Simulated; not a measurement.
# How long does RPA@PBE take for C5F3O5SiW?

C5F3O5SiW has 15 atoms, and is taken here with a charge of −1 and with spin multiplicity 1. A run at the RPA@PBE/def2-SVPD level (343 basis functions) finished in 71 s, on 4 threads of an Intel Xeon at 2.5 GHz, building on an earlier run.

Neighbour distances: W–Si 2.57 Å, W–C 2.02 to 2.05 Å, Si–F 1.64 to 1.65 Å, C–O 1.16 Å. Single points, computed with an electronic-structure code. Settings: no search from other starts; core potential; started from an earlier run. Each run used 4 threads of an Intel Xeon at 2.5 GHz.
- PBE-D4 (def2-SVPD, 343 functions): 19 s; energy −1221.58411 hartree, HOMO–LUMO gap 3.28 eV
- r²SCAN-D4 (def2-TZVPD, 591 functions; also forces): 78 s; energy −1223.26181 hartree, HOMO–LUMO gap 3.56 eV
- PBE0-D4 (def2-SVPD, 343 functions): 38 s; energy −1221.49479 hartree, HOMO–LUMO gap 4.99 eV
- MP2 (def2-SVPD, 343 functions; 18 frozen orbitals): 57 s; energy −1219.65264 hartree, correlation energy −2.73408 hartree
- RPA@PBE (def2-SVPD, 343 functions; 18 frozen orbitals): 71 s; energy −1220.59930 hartree, correlation energy −3.86430 hartree

No ratio to PBE-D4/def2-SVPD is drawn for the higher levels, because of different settings or a start from an earlier run.

The RPA@PBE/def2-SVPD run was launched with `dft run in.yaml --threads 4 --pin off --events-out ev --progress --plain --max-ram 9574MiB`.

Times are wall-clock times, each measured once on a shared host, where other jobs can slow it. The program was a development build of December 2026, and later builds may differ in speed. The results hold for the settings shown, and need not be converged.
